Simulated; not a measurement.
# How long does CCSD(T) take for AlSi2H6OF3?

AlSi2H6OF3 (SMILES F[SiH2][O+]([SiH3])[AlH-]([F])[F]) has 13 atoms, and is taken here as neutral and with spin multiplicity 1. A run at the CCSD(T)/def2-SVP level (140 basis functions) needed 12 s, on 2 threads of an Intel Xeon 6975P-C (Granite Rapids).

Neighbour distances include: Si–F 1.62 Å, Al–F 1.67 Å, Si–O 1.72 to 1.74 Å, Al–O 1.93 Å. Single points, computed with an electronic-structure code. Each run used 2 threads of an Intel Xeon 6975P-C (Granite Rapids).
- MP2 (def2-TZVPP, 334 functions; 19 frozen orbitals): 9.0 s; energy −1198.32245 hartree, correlation energy −1.32430 hartree
- CCSD(T) (def2-SVP, 140 functions; 19 frozen orbitals): 12 s; energy −1197.29544 hartree, correlation energy −1.07851 hartree

No ratio is drawn from the two times, since the runs differ in settings.

Another geometry was used too. Neighbour distances include: Si–F 1.61 Å, Al–F 1.66 Å, Si–O 1.65 to 1.69 Å, Al–O 1.96 Å. Single point, run with an electronic-structure code. Settings: def2-SVP (140 functions); no search from other starts. r²SCAN-D4 took 1.7 s on 2 threads of an Intel Xeon 6975P-C (Granite Rapids). Result: energy −1199.27201 hartree, HOMO–LUMO gap 6.63 eV.

The CCSD(T)/def2-SVP run was launched with `dft run input.yaml --threads 2 --pin off --max-ram 6090MiB --events-out events.jsonl --progress --plain --runs-dir runs`.

Each time is the wall time of a single run on a shared host, where other jobs can slow it. The times of the program are those of a development build of December 2026. Unless noted, its times include a search for a lower state from other starts. The results hold for the settings shown, and need not be converged.
